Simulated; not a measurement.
# CH2BCl2F: results and run times by method

CH2BCl2F has 7 atoms, and is taken here with a charge of −1 and with spin multiplicity 2. A run at the CCSD(T)/def2-SVP level (88 basis functions) needed 29 s, on 1 thread of an Arm Neoverse V1.

Neighbour distances: B–Cl 1.92 to 1.93 Å, B–F 1.39 Å, B–C 1.58 Å, C–H 1.10 Å. Single points, computed with an electronic-structure code. Settings: def2-SVP (88 functions); unrestricted. Each run used 1 thread of an Arm Neoverse V1.

| Method | Energy (hartree) | Correlation energy (hartree) | Wall time | Notes |
| --- | --- | --- | --- | --- |
| PBE | −1083.57049 | – | 3.9 s |  |
| SVWN5 | −1079.89211 | – | 1.9 s |  |
| r²SCAN | −1084.01057 | – | 9.0 s |  |
| HF | −1081.89277 | – | 1.4 s |  |
| B3LYP | −1084.17116 | – | 5.4 s |  |
| PBE0-D4 | −1083.67295 | – | 5.4 s |  |
| ωB97M-V | −1084.04542 | – | 21 s |  |
| B2PLYP | −1083.69388 | – | 5.7 s | 13 frozen orbitals |
| MP2 | −1082.54955 | −0.65678 | 1.6 s | 13 frozen orbitals |
| CCSD(T) | −1082.60895 | −0.71618 | 29 s | 13 frozen orbitals |

No ratio to PBE is drawn for the higher levels, because of different settings or searches for a lower state. MP2 gives 92 % of the correlation energy of CCSD(T).

The CCSD(T) run was launched with `dft run job.yaml --threads 1 --pin off --max-ram 3480MiB --events-out events.jsonl --progress --plain --runs-dir runs`.

Each time is the wall time of a single run on a host shared with other jobs, which makes it rough. The program was a development build of December 2026, and later builds may differ in speed. Unless noted, its times include a search for a lower state from other starts. The results hold for the settings shown, and need not be converged.
